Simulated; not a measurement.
# How long does CCSDT(Q) take for RuB?

RuB has 2 atoms, and is taken here with a charge of +1 and with spin multiplicity 5, which need not be its ground state. A run at the CCSDT(Q)/def2-TZVPP level (87 basis functions) finished in 26 s, on one NVIDIA H100 GPU and 2 threads of an AMD EPYC 7R13 (Zen 3). Every run below took under a minute.

Neighbour distances: Ru–B 1.76 Å. Single points, run with an electronic-structure code. Settings: def2-TZVPP (87 functions); unrestricted; core potential.

| Method | Energy (hartree) | Correlation energy (hartree) | Wall time | Hardware | Notes |
| --- | --- | --- | --- | --- | --- |
| PBE | −119.28880 | – | 7.0 s | 1 thread, AMD EPYC 7R13 (Zen 3) |  |
| r²SCAN | −119.33518 | – | 4.4 s | 1 thread, AMD EPYC 7R13 (Zen 3) | also forces |
| HF | −118.44428 | – | 3.8 s | 1 thread, AMD EPYC 7R13 (Zen 3) |  |
| B3LYP | −119.33483 | – | 3.1 s | 1 thread, AMD EPYC 7R13 (Zen 3) |  |
| HSE06 | −119.25423 | – | 3.0 s | 1 thread, AMD EPYC 7R13 (Zen 3) |  |
| PBE0 | −119.25609 | – | 3.0 s | 1 thread, AMD EPYC 7R13 (Zen 3) | also forces |
| B2PLYP | −119.09345 | – | 6.5 s | 1 thread, AMD EPYC 7R13 (Zen 3) | 5 frozen orbitals |
| RPA@PBE | −118.88036 | −0.47027 | 10 s | 1 thread, AMD EPYC 7R13 (Zen 3) | 5 frozen orbitals |
| CCSD(T) | −118.74650 | −0.30221 | 55 s | 1 thread, AMD EPYC 7R13 (Zen 3) | 5 frozen orbitals; also forces |
| CCSDT(Q) | −118.74910 | −0.30481 | 26 s | 1 × NVIDIA H100 + 2 threads, AMD EPYC 7R13 (Zen 3) | 5 frozen orbitals |

No ratio to PBE is drawn for the higher levels, because of different hardware or settings or searches for a lower state. CCSDT(Q) lies 2.60 millihartree below CCSD(T). The T1 diagnostic reaches 0.049, so coupled cluster is less dependable here than usual. A busy host probably lengthened the run of CCSDT(Q).

The CCSDT(Q) run was launched with `dft run in.yaml --threads 2 --pin off --events-out ev --progress --plain --max-ram 24576MiB --backend cuda --devices 0, --max-vram 18GiB`.

Each time is the wall time of a single run on a host shared with other jobs, which makes it rough. Other jobs may have used the GPU too. The times of the program are those of a development build of December 2026. Unless noted, its times include a search for a lower state from other starts. Results belong to these settings; their convergence is not shown here.
